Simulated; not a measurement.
# W24AgSe48 at 3 levels of theory: results, times and hardware

The system is a supercell of composition W24AgSe48 with a charge of +1 per cell. A run at the HSE06 level (73 atoms, 1×1×1 shifted k mesh) finished in 49 s, on one NVIDIA H100 GPU and 4 threads of an AMD EPYC 7R13 (Zen 3), building on an earlier run. Every run below took under a minute.

Cell: 73 atoms, edges of 11.258, 11.258 and 12.826 Å, angles of 90°, 90° and 120°, 19.29 Å³ per atom. Single points with forces, run with an electronic-structure code. Settings: no spin polarisation. Hardware for each run: one NVIDIA H100 GPU and 4 threads of an AMD EPYC 7R13 (Zen 3).

| Method | Basis | k mesh | Gap (eV) | Largest force (eV/Å) | Wall time | Notes |
| --- | --- | --- | --- | --- | --- | --- |
| PBE | PAW (an earlier set), 420 eV | 2×2×2 shifted | 1.10 | 0.068 | 29 s | started from an earlier run; also populations and analysis of states |
| r²SCAN | PAW (an earlier set), 500 eV | 2×2×2 shifted | 1.26 | 0.363 | 16 s |  |
| HSE06 | PAW (an earlier set), 420 eV | 1×1×1 shifted | 2.21 | 0.562 | 49 s | started from an earlier run; also populations and analysis of states |

No ratio to PBE is drawn for r²SCAN or HSE06, since the runs differ in settings.

Each time is the wall time of a single run on a host shared with other jobs, which makes it rough. Other jobs may have used the GPU too. The times of the program are those of a development build of December 2026. Gaps lie between the cell's highest filled and lowest empty level on the k mesh. The results hold for the settings shown, and need not be converged.
